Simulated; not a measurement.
# Timings for C7H7ClF: r²SCAN, CCSD(T) and more

C7H7ClF (SMILES FC1=C[CH+]CC=C1CCl) has 16 atoms, and is taken here with a charge of +1 and with spin multiplicity 1. A run at the CCSD(T)/def2-SVP level (165 basis functions) finished in 62 s, on 4 threads of an Arm Neoverse V1. Every run below took under five minutes.

Neighbour distances: C–Cl 1.77 Å, C–F 1.30 Å, C–C 1.37 to 1.51 Å, C–H 1.09 to 1.12 Å. Single points, computed with an electronic-structure code. Hardware for each run: 4 threads of an Arm Neoverse V1.

| Method | Basis | Energy (hartree) | Correlation energy (hartree) | Wall time | Notes |
| --- | --- | --- | --- | --- | --- |
| MP2 | def2-TZVPP (388 functions) | −829.48779 | −1.52362 | 18 s | 13 frozen orbitals |
| CCSD(T) | def2-SVP (165 functions) | −828.71377 | −1.32997 | 62 s | 13 frozen orbitals |

No ratio is drawn from the two times, since the runs differ in settings.

Another geometry was used too. Neighbour distances: C–Cl 1.79 Å, C–F 1.31 Å, C–C 1.36 to 1.50 Å, C–H 1.08 to 1.10 Å. Single point, run with an electronic-structure code. Settings: def2-SVP (165 functions); no search from other starts. r²SCAN-D4 took 2.5 s on 4 threads of an Arm Neoverse V1. Result: energy −830.05393 hartree.

The CCSD(T)/def2-SVP run was launched with `dft run input.yaml --threads 4 --pin off --max-ram 7830MiB --events-out events.jsonl --progress --plain --runs-dir runs`.

Each time is the wall time of a single run on a host shared with other jobs, which makes it rough. The program was a development build of December 2026, and later builds may differ in speed. Unless noted, its times include a search for a lower state from other starts. Results belong to these settings; their convergence is not shown here.
